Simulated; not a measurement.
# What PBE and PBE0 cost for CH5ClGe

CH5ClGe has 8 atoms, and is taken here with a charge of −1 and with spin multiplicity 2. A run at the PBE0-D4/def2-TZVPD level (182 basis functions) needed 27 s, on 4 threads of an Intel Xeon at 2.5 GHz, building on an earlier run. Every run below took under a minute.

Neighbour distances: Ge–Cl 2.18 Å, Ge–C 1.95 Å, Ge–H 1.54 Å, C–H 1.09 Å. Single points, computed with an electronic-structure code. Settings: def2-TZVPD (182 functions); unrestricted; no search from other starts; started from an earlier run. Each one ran with 4 threads of an Intel Xeon at 2.5 GHz.

| Method | Energy (hartree) | Wall time |
| --- | --- | --- |
| PBE-D4 | −2577.79600 | 11 s |
| r²SCAN-D4 | −2578.28921 | 18 s |
| PBE0-D4 | −2577.89287 | 27 s |

No ratio to PBE-D4 is drawn for r²SCAN-D4 or PBE0-D4, because of a start from an earlier run. The highest filled level lies above zero in at least one run, where the extra charge is then held only by the finite basis.

The PBE0-D4 run was launched with `dft run in.yaml --threads 4 --pin off --events-out ev --progress --plain --max-ram 3916MiB`.

Each time is the wall time of a single run on a host shared with other jobs, which makes it rough. The times of the program are those of a development build of December 2026. Results belong to these settings; their convergence is not shown here.
